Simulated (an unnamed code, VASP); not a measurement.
# BeSnSb2: results and run times by method

The system is a crystal of composition BeSnSb2. A relaxation of cell and atoms at the r²SCAN+rVV10 level (8 atoms, 6×4×4 k mesh) needed 2.4 h in VASP, with 1 MPI rank on an AMD EPYC (Zen 5).

Starting cell: 8 atoms, space group Pmc2_1, edges of 4.275, 7.338 and 7.037 Å, angles of 90°, 27.60 Å³ per atom. Relaxation of cell and atoms, computed with VASP 6.6.1. Settings: plane waves to 660 eV with PAW (Be, Sb, Sn_d); a 6×4×4 k mesh; no spin polarisation. r²SCAN+rVV10 took 2.4 h with 1 MPI rank on an AMD EPYC (Zen 5). Result: relaxed volume 28.03 Å³/atom, no gap.

The time of r²SCAN+rVV10 includes a first relaxation with PBE, which took 26 min.

Starting cell: 8 atoms, space group P1, edges of 4.266, 7.269 and 6.924 Å, angles of 90.2°, 89.2° and 91.6°, 26.83 Å³ per atom. Relaxation of cell and atoms, computed with the unnamed code. Settings: plane waves to 420 eV with PAW; a 4×2×4 k mesh; no spin polarisation; PBEsol on 4 threads of an AMD EPYC 7B13 (Zen 3). Result: relaxed volume 27.56 Å³/atom, no gap.

Each step of the r²SCAN+rVV10 run was launched with `mpirun -np 1 vasp_std > vasp.out`.

Each time is the wall time of a single run on a host shared with other jobs, which makes it rough. The unnamed code was a development build of December 2026. Results belong to these settings; their convergence is not shown here.
